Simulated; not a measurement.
# Timings for CH9AlGaNO: r²SCAN, CCSD(T) and more

CH9AlGaNO has 14 atoms, and is taken here as neutral and with spin multiplicity 1. A run at the CCSD(T)/def2-SVP level (137 basis functions) needed 48 s, on 2 threads of an Intel Xeon at 2.5 GHz (Skylake/Cascade Lake). Every run below took under a minute.

Neighbour distances include: Ga–Al 2.94 Å, Ga–O 1.99 Å, Ga–N 2.02 Å, Ga–C 1.96 Å. Single points, computed with an electronic-structure code. Each one ran with 2 threads of an Intel Xeon at 2.5 GHz (Skylake/Cascade Lake).
- PBE0 (def2-SVPD, 197 functions; also forces): 19 s; energy −2339.90676 hartree, HOMO–LUMO gap 7.24 eV, dipole 1.67 D
- MP2 (def2-TZVPP, 309 functions; 17 frozen orbitals): 27 s; energy −2338.78101 hartree, correlation energy −0.97570 hartree
- CCSD(T) (def2-SVP, 137 functions; 17 frozen orbitals): 48 s; energy −2338.14374 hartree, correlation energy −0.87420 hartree

No ratio to PBE0/def2-SVPD is drawn for MP2/def2-TZVPP or CCSD(T)/def2-SVP, since the runs differ in settings.

Another geometry was used too. Neighbour distances include: Ga–Al 2.87 Å, Ga–O 2.04 Å, Ga–N 2.04 Å, Ga–C 2.01 Å. Single point, run with an electronic-structure code. Settings: def2-SVP (137 functions); no search from other starts. r²SCAN-D4 took 4.5 s on 2 threads of an Intel Xeon at 2.5 GHz (Skylake/Cascade Lake). Result: energy −2340.32511 hartree.

The CCSD(T)/def2-SVP run was launched with `dft run input.yaml --threads 2 --pin off --max-ram 4350MiB --events-out events.jsonl --progress --plain --runs-dir runs`.

Times are wall-clock times, each measured once on a shared host, where other jobs can slow it. The program was a development build of December 2026, and later builds may differ in speed. Unless noted, its times include a search for a lower state from other starts. Results belong to these settings; their convergence is not shown here.
